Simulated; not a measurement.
# How long does CCSD(T) take for C2H3Mg?

C2H3Mg (SMILES [CH]1=[CH][MgH-]1) has 6 atoms, and is taken here with a charge of −1 and with spin multiplicity 1. A run at the CCSD(T)/def2-TZVPPD level (160 basis functions) needed 43 s, on 2 threads of an Intel Xeon at 2.5 GHz (Skylake/Cascade Lake). Every run below took under a minute.

Neighbour distances: Mg–C 2.05 Å, C–C 1.36 Å, Mg–H 1.81 Å, C–H 1.15 Å. Single points, run with an electronic-structure code. Each one ran with 2 threads of an Intel Xeon at 2.5 GHz (Skylake/Cascade Lake).

| Method | Basis | Energy (hartree) | Wall time | Notes |
| --- | --- | --- | --- | --- |
| r²SCAN-D4 | def2-SVPD (85 functions) | −277.81159 | 2.3 s | no search from other starts |
| HF | STO-3G (22 functions) | −273.30182 | 0.27 s |  |

No cost ratio is given, since the runs differ in settings.

Another geometry was used too. Neighbour distances: Mg–C 2.05 Å, C–C 1.37 Å, Mg–H 1.76 Å, C–H 1.11 Å. Single point, run with an electronic-structure code. Settings: def2-TZVPPD (160 functions). CCSD(T) (3 frozen orbitals) took 43 s on 2 threads of an Intel Xeon at 2.5 GHz (Skylake/Cascade Lake). Result: energy −277.61427 hartree, correlation energy −0.59903 hartree.

The CCSD(T)/def2-TZVPPD run was launched with `dft run input.yaml --threads 2 --pin off --max-ram 4350MiB --events-out events.jsonl --progress --plain --runs-dir runs`.

Each time is the wall time of a single run on a host shared with other jobs, which makes it rough. The program was a development build of December 2026, and later builds may differ in speed. Unless noted, its times include a search for a lower state from other starts. The results hold for the settings shown, and need not be converged.
